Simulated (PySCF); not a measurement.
# What HCTH407 and PBE0 cost for C8H10

C8H10 (SMILES C#CC#CC(C)CC) has 18 atoms, and is taken here as neutral and with spin multiplicity 1. A TDDFT calculation at the PBE0/def2-SVPD level (240 basis functions) finished in 32 s in PySCF, on 1 thread of an Intel Xeon Platinum 8488C (Sapphire Rapids). Every run below took under a minute.

Neighbour distances: C–C 1.20 to 1.54 Å, C–H 1.05 to 1.10 Å. TDDFT calculations with polarisability, run with PySCF 2.14.0 (with in-house routines). Settings: density fitting. Each one ran with 1 thread of an Intel Xeon Platinum 8488C (Sapphire Rapids).

| Method | Basis | Lowest singlet excitation (eV) | HOMO–LUMO gap (eV) | Wall time | Notes |
| --- | --- | --- | --- | --- | --- |
| HCTH407 | 6-31G (92 functions) | 4.99 | 4.98 | 14 s | 6 singlets and 2 triplets; continuum solvent, dimethylsulfoxide |
| PBE0 | def2-SVPD (240 functions) | 4.77 | 6.66 | 32 s | 1 singlet |

No cost ratio is given, since the runs differ in settings.

Each time is the wall time of a single run on a shared host, where other jobs can slow it. The results hold for the settings shown, and need not be converged.
